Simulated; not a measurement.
C9H18O at 11 levels of theory: results, times and hardware

C9H18O (SMILES CC(C)CC(=O)CC(C)C) has 28 atoms, and is taken here as neutral and with spin multiplicity 1. A run at the CCSD(T)/def2-TZVPP level (562 basis functions) took 3.0 min, on one NVIDIA H100 GPU and 4 threads of an AMD EPYC 7R13 (Zen 3).

Neighbour distances: C–O 1.21 Å, C–C 1.51 to 1.53 Å, C–H 1.09 to 1.10 Å. Single points, computed with an electronic-structure code. Hardware for each run: one NVIDIA H100 GPU and 4 threads of an AMD EPYC 7R13 (Zen 3).

Method        Basis                        Energy (hartree)  Correlation energy (hartree)  HOMO–LUMO gap (eV)  Dipole (D)  Wall time  Notes
LDA           def2-TZVPP (562 functions)   −425.30946        –                             3.86                –           3.7 s
revPBE-D4     def2-TZVPP (562 functions)   −429.13228        –                             3.97                –           3.7 s
B97M-V        def2-TZVPP (562 functions)   −429.19333        –                             4.77                –           7.5 s
r²SCAN-D4     def2-TZVPP (562 functions)   −428.94486        –                             4.48                2.72        4.5 s      also forces
CAM-B3LYP-D4  def2-TZVPP (562 functions)   −428.98465        –                             9.34                –           4.4 s
HSE06-D4      def2-TZVPP (562 functions)   −428.67135        –                             5.88                –           6.5 s
PBE0-D4       def2-TZVPP (562 functions)   −428.69888        –                             6.67                –           6.0 s
B2PLYP        def2-TZVPP (562 functions)   −428.80618        –                             –                   –           9.5 s      10 frozen orbitals
MP2           def2-QZVPP (1110 functions)  −428.25607        −1.90637                      –                   –           22 s       10 frozen orbitals
RPA@PBE       def2-TZVPP (562 functions)   −429.19031        −2.95911                      –                   –           6.0 s      10 frozen orbitals
CCSD(T)       def2-TZVPP (562 functions)   −428.28822        −1.95815                      –                   –           3.0 min    10 frozen orbitals

No ratio to LDA/def2-TZVPP is drawn for the higher levels, because of different settings or a GPU on a shared host.

The CCSD(T)/def2-TZVPP run was launched with:
    dft run in.yaml --threads 4 --pin off --events-out ev --progress --plain --max-ram 66560MiB --backend cuda --devices 0, --max-vram 37GiB

Each time is the wall time of a single run on a host shared with other jobs, which makes it rough. Other jobs may have used the GPU too. The program was a development build of December 2026, and later builds may differ in speed. Unless noted, its times include a search for a lower state from other starts. Results belong to these settings; their convergence is not shown here.
